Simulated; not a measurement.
# The cost of calculations on CH6

CH6 has 7 atoms, and is taken here as neutral and with spin multiplicity 1. A geometry optimisation at the B3LYP/6-31G* level (27 basis functions) took 6.5 s, on 1 thread of an Intel Xeon Platinum 8375C (Ice Lake). Every run below took under ten seconds.

Neighbour distances at the start: C–H 1.08 Å. No bond of normal length joins CH4, H and H, which come within 0.78 Å. Geometry optimisations, computed with an electronic-structure code.

| Method | Basis | Energy (hartree) | Wall time | Hardware |
| --- | --- | --- | --- | --- |
| PBE-D4 | def2-SVP (44 functions) | −41.57719 | 1.2 s | 2 threads, Arm Neoverse V1 |
| B3LYP | 6-31G* (27 functions) | −41.69385 | 6.5 s | 1 thread, Intel Xeon Platinum 8375C (Ice Lake) |

No ratio is drawn from the two times, since the runs differ in hardware and settings.

The B3LYP/6-31G* run was launched with `dft run input.yaml --threads 1 --pin off --max-ram 2048MiB --backend cpu --events-out ev --progress --plain --runs-dir out`.

Times are wall-clock times, each measured once on a host shared with other jobs, which makes it rough. The times of the program are those of a development build of December 2026. Unless noted, its times include a search for a lower state from other starts. The results hold for the settings shown, and need not be converged.
